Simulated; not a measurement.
# How long does CCSD(T) take for CH3InSe?

CH3InSe (SMILES [CH3][In+][Se-]) has 6 atoms, and is taken here as neutral and with spin multiplicity 1. A run at the CCSD(T)/def2-TZVP level (147 basis functions) took 68 s, on 1 thread of an Arm Neoverse V2. Every run below took under five minutes.

Neighbour distances: In–Se 2.32 Å, In–C 2.13 Å, C–H 1.10 Å. Single points, computed with an electronic-structure code. Settings: core potential. Each one ran with 1 thread of an Arm Neoverse V2.

| Method | Basis | Energy (hartree) | Correlation energy (hartree) | HOMO–LUMO gap (eV) | Dipole (D) | Wall time | Notes |
| --- | --- | --- | --- | --- | --- | --- | --- |
| PBE0 | def2-TZVPD (177 functions) | −2631.32182 | – | 4.82 | 5.33 | 9.6 s | also forces |
| CCSD(T) | def2-TZVP (147 functions) | −2629.47460 | −0.75303 | – | – | 68 s | 14 frozen orbitals |

No ratio is drawn from the two times, since the runs differ in settings.

Another geometry was used too. Neighbour distances: In–Se 2.41 Å, In–C 2.31 Å, C–H 1.09 Å. Single point, run with an electronic-structure code. Settings: def2-SVP (87 functions); no search from other starts; core potential. r²SCAN-D4 took 1.9 s on 1 thread of an Arm Neoverse V2. Result: energy −2631.33922 hartree.

The CCSD(T)/def2-TZVP run was launched with `dft run input.yaml --threads 1 --pin off --max-ram 2610MiB --events-out events.jsonl --progress --plain --runs-dir runs`.

Each time is the wall time of a single run on a host shared with other jobs, which makes it rough. The program was a development build of December 2026, and later builds may differ in speed. Unless noted, its times include a search for a lower state from other starts. The results hold for the settings shown, and need not be converged.
